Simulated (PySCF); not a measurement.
# How long does ωB97X take for C7H11Y?

C7H11Y has 19 atoms, and is taken here as neutral and with spin multiplicity 1. A run at the ωB97X level (184 basis functions) needed 18 s in PySCF, on 4 threads of an Arm Neoverse V1, building on an earlier run. Every run below took under a minute.

Neighbour distances: Y–C 2.36 to 2.66 Å, C–C 1.41 to 1.42 Å, C–H 1.09 to 1.11 Å. Single points with forces, computed with PySCF 2.14.0. Settings: Y def2-SVP with ECP28, C def2-SVP, H def2-SVP (184 functions); density fitting; started from an earlier run. Hardware for each run: 4 threads of an Arm Neoverse V1.

| Method | Energy (hartree) | HOMO–LUMO gap (eV) | Dipole (D) | Wall time |
| --- | --- | --- | --- | --- |
| r²SCAN | −311.33732 | 2.96 | 1.14 | 22 s |
| ωB97X | −311.42104 | 8.71 | 1.27 | 18 s |

No cost ratio is given, because of a start from an earlier run.

The ωB97X run was launched with `OMP_NUM_THREADS=4 python run.py`.

Each time is the wall time of a single run on a host shared with other jobs, which makes it rough. Results belong to these settings; their convergence is not shown here.
